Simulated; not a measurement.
How long does r²SCAN take for C3H10AlN?

C3H10AlN has 15 atoms, and is taken here as neutral and with spin multiplicity 1. A run at the r²SCAN-D4/def2-SVP level (124 basis functions) took 3.9 s, on 2 threads of an Intel Xeon at 2.5 GHz (Skylake/Cascade Lake). Every run below took under ten seconds.

Neighbour distances include: Al–N 2.03 Å, Al–C 1.99 to 2.00 Å, C–N 1.53 Å, C–C 1.54 Å. Single points, computed with an electronic-structure code. Each one ran with 2 threads of an Intel Xeon at 2.5 GHz (Skylake/Cascade Lake).

Method     Basis                     Energy (hartree)  HOMO–LUMO gap (eV)  Wall time  Notes
r²SCAN-D4  def2-SVP (124 functions)  −417.16311        6.02                3.9 s      no search from other starts
HF         STO-3G (39 functions)     −410.80483        –                   0.45 s

No cost ratio is given, since the runs differ in settings.

The r²SCAN-D4/def2-SVP run was launched with:
    dft run input.yaml --threads 2 --pin off --max-ram 5220MiB --events-out events.jsonl --progress --plain --runs-dir runs

Times are wall-clock times, each measured once on a host shared with other jobs, which makes it rough. The times of the program are those of a development build of December 2026. Unless noted, its times include a search for a lower state from other starts. Results belong to these settings; their convergence is not shown here.
